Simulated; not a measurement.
# What HF and r²SCAN cost for CH2BBr

CH2BBr (SMILES [BH2-]=[C+]Br) has 5 atoms, and is taken here as neutral and with spin multiplicity 1. A run at the r²SCAN-D4/def2-SVP level (70 basis functions) needed 1.5 s, on 1 thread of an Intel Xeon Platinum 8259CL (Cascade Lake).

Neighbour distances: C–Br 1.80 Å, B–C 1.38 Å, B–H 1.17 Å. Single points, computed with an electronic-structure code. Each one ran with 1 thread of an Intel Xeon Platinum 8259CL (Cascade Lake).
- r²SCAN-D4 (def2-SVP, 70 functions; no search from other starts): 1.5 s; energy −2637.77554 hartree, HOMO–LUMO gap 1.87 eV
- HF (STO-3G, 30 functions): 0.26 s; energy −2607.47396 hartree

No ratio is drawn from the two times, since the runs differ in settings.

The r²SCAN-D4/def2-SVP run was launched with `dft run input.yaml --threads 1 --pin off --max-ram 2610MiB --events-out events.jsonl --progress --plain --runs-dir runs`.

Each time is the wall time of a single run on a host shared with other jobs, which makes it rough. The times of the program are those of a development build of December 2026. Unless noted, its times include a search for a lower state from other starts. Results belong to these settings; their convergence is not shown here.
